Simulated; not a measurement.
# What PBE and CCSD(T) cost for CH5NSi

CH5NSi has 8 atoms, and is taken here as neutral and with spin multiplicity 1. A run at the CCSD(T)/def2-TZVPP level (174 basis functions) needed 24 s, on 2 threads of an Arm Neoverse V1. Every run below took under a minute.

Neighbour distances include: Si–N 1.86 Å, C–N 1.15 Å, Si–H 1.51 Å, C–H 1.07 Å. No bond of normal length joins CH3NSi and H2, which come within 2.91 Å. Single points, computed with an electronic-structure code. Settings: def2-TZVPP (174 functions). Each run used 2 threads of an Arm Neoverse V1.
- PBE-D4: 1.4 s; energy −385.02189 hartree
- r²SCAN-D4: 2.7 s; energy −385.20192 hartree
- B3LYP-D4: 1.9 s; energy −385.32714 hartree
- PBE0-D4: 1.9 s; energy −385.04596 hartree, HOMO–LUMO gap 4.31 eV
- ωB97M-V: 6.5 s; energy −385.21533 hartree
- CCSD(T) (7 frozen orbitals): 24 s; energy −384.64547 hartree, correlation energy −0.56069 hartree

On like hardware and at like settings, r²SCAN-D4 took about 1.9 times as long as PBE-D4, ωB97M-V about 4.5 times and CCSD(T) about 16 times.

The CCSD(T) run was launched with `dft run in.yaml --threads 2 --pin off --events-out ev --progress --plain --max-ram 4352MiB`.

Times are wall-clock times, each measured once on a host shared with other jobs, which makes it rough. The program was a development build of December 2026, and later builds may differ in speed. Unless noted, its times include a search for a lower state from other starts. Results belong to these settings; their convergence is not shown here.
